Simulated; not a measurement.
# How long does B3LYP5 take for CH9BSSi2?

CH9BSSi2 has 14 atoms, and is taken here as neutral and with spin multiplicity 3, which need not be its ground state. A run at the B3LYP5/def2-TZVP level (227 basis functions) finished in 9.0 s, on 4 threads of an Arm Neoverse V1. Every run below took under ten seconds.

Neighbour distances include: Si–S 2.16 to 2.23 Å, B–S 2.07 Å, Si–C 1.86 Å, B–Si 1.96 Å. Single points, computed with an electronic-structure code. Settings: unrestricted. Hardware for each run: 4 threads of an Arm Neoverse V1.

| Method | Basis | Energy (hartree) | Wall time |
| --- | --- | --- | --- |
| B3LYP5 | def2-TZVP (227 functions) | −1045.29791 | 9.0 s |
| PBE0-D4 | STO-3G (46 functions) | −1033.03181 | 0.85 s |

No ratio is drawn from the two times, since the runs differ in settings.

The B3LYP5/def2-TZVP run was launched with `dft run in.yaml --threads 4 --pin off --events-out ev --progress --plain --max-ram 10444MiB`.

Each time is the wall time of a single run on a host shared with other jobs, which makes it rough. The program was a development build of December 2026, and later builds may differ in speed. Unless noted, its times include a search for a lower state from other starts. Results belong to these settings; their convergence is not shown here.
